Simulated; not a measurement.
# NbI2 at 2 levels of theory: results, times and hardware

The system is a crystal of composition NbI2. A relaxation of cell and atoms at the r²SCAN level (3 atoms, 5×5×3 k mesh) needed 58 s, on 1 thread of an Arm Neoverse V2.

Starting cell: 3 atoms, space group P-3m1, edges of 4.345, 4.345 and 6.656 Å, angles of 90°, 90° and 120°, 36.28 Å³ per atom. Relaxation of cell and atoms, run with an electronic-structure code. Settings: plane waves to 500 eV with PAW; a 5×5×3 k mesh; no spin polarisation. r²SCAN took 58 s on 1 thread of an Arm Neoverse V2. Result: relaxed volume 30.81 Å³/atom, no gap.

Starting cell: 3 atoms, space group P-3m1, edges of 4.170, 4.170 and 6.836 Å, angles of 90°, 90° and 120°, 34.32 Å³ per atom. Relaxation of cell and atoms, run with an electronic-structure code. Further output: DOS, Bader charges, populations and fields on a grid. Settings: plane waves to 420 eV with PAW; a 9×9×5 k mesh; no spin polarisation; started from an earlier run. PBE took 81 s on 2 threads of an Arm Neoverse V1. Result: relaxed volume 33.33 Å³/atom, no gap.

The r²SCAN run was launched with `dft run input.yaml --threads 1 --pin off --max-ram 2560MiB --backend cpu --events-out ev --progress --plain --runs-dir out`.

Each time is the wall time of a single run on a shared host, where other jobs can slow it. The times of the program are those of a development build of December 2026. The results hold for the settings shown, and need not be converged.
